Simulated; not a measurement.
# Timings for C9H20ClN: PBE, RPA@PBE and more

C9H20ClN (SMILES CCCC[N+]1(C)CCCC1.[Cl-]) has 31 atoms, and is taken here as neutral and with spin multiplicity 1. A run at the RPA@PBE/def2-SVP level (258 basis functions) took 8.0 s, on 4 threads of an Intel Xeon 6975P-C (Granite Rapids), building on an earlier run. Every run below took under ten seconds.

Neighbour distances: C–N 1.50 to 1.52 Å, C–C 1.52 to 1.55 Å, C–H 1.10 to 1.12 Å. No bond of normal length joins C9H20N and Cl, which come within 2.24 Å. Single points, run with an electronic-structure code. Settings: no search from other starts. Hardware for each run: 4 threads of an Intel Xeon 6975P-C (Granite Rapids).

| Method | Basis | Energy (hartree) | Correlation energy (hartree) | HOMO–LUMO gap (eV) | Wall time | Notes |
| --- | --- | --- | --- | --- | --- | --- |
| PBE-D4 | def2-SVP (258 functions) | −868.75769 | – | 3.45 | 3.4 s | started from an earlier run |
| r²SCAN-D4 | def2-TZVP (467 functions) | −869.81835 | – | 4.39 | 9.5 s | started from an earlier run |
| HF | 6-31G (143 functions) | −866.18324 | – | 12.83 | 1.4 s |  |
| B3LYP-D4 | 6-31G (143 functions) | −869.87598 | – | 5.75 | 2.6 s |  |
| PBE0-D4 | def2-SVP (258 functions) | −868.87657 | – | 5.61 | 4.9 s | started from an earlier run |
| MP2 | def2-SVP (258 functions) | −867.54321 | −1.60481 | – | 6.0 s | 15 frozen orbitals; started from an earlier run |
| RPA@PBE | def2-SVP (258 functions) | −868.50553 | −2.65160 | – | 8.0 s | 15 frozen orbitals; started from an earlier run |
| CCSD(T) | STO-3G (79 functions) | −858.52156 | −0.69899 | – | 5.0 s | 15 frozen orbitals; scalar-relativistic |

At the same numerical settings on the same kind of machine, B3LYP-D4/6-31G took about 1.8 times as long as HF/6-31G. No ratio to HF/6-31G is drawn for the other higher levels, since the runs differ in settings.

The RPA@PBE/def2-SVP run was launched with `dft run in.yaml --threads 4 --pin off --events-out ev --progress --plain --max-ram 6963MiB`.

Times are wall-clock times, each measured once on a shared host, where other jobs can slow it. The program was a development build of December 2026, and later builds may differ in speed. Results belong to these settings; their convergence is not shown here.
